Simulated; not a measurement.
# What HF and r²SCAN cost for GeSiH4F2

GeSiH4F2 has 8 atoms, and is taken here as neutral and with spin multiplicity 1. A run at the r²SCAN-D4/def2-SVP level (98 basis functions) took 5.4 s, on 1 thread of an AMD EPYC 7R43 (Zen 3).

Neighbour distances: Ge–F 1.82 Å, Si–F 1.64 Å, Ge–H 1.68 Å, Si–H 1.45 to 1.46 Å. No bond of normal length joins GeHF and SiH3F, which come within 2.55 Å. Single points, run with an electronic-structure code. Each run used 1 thread of an AMD EPYC 7R43 (Zen 3).
- r²SCAN-D4 (def2-SVP, 98 functions; no search from other starts): 5.4 s; energy −2567.99514 hartree, HOMO–LUMO gap 3.36 eV
- HF (STO-3G, 41 functions): 0.53 s; energy −2535.70324 hartree

No cost ratio is given, since the runs differ in settings.

The r²SCAN-D4/def2-SVP run was launched with `dft run input.yaml --threads 1 --pin off --max-ram 2610MiB --events-out events.jsonl --progress --plain --runs-dir runs`.

Each time is the wall time of a single run on a shared host, where other jobs can slow it. The times of the program are those of a development build of December 2026. Unless noted, its times include a search for a lower state from other starts. The results hold for the settings shown, and need not be converged.
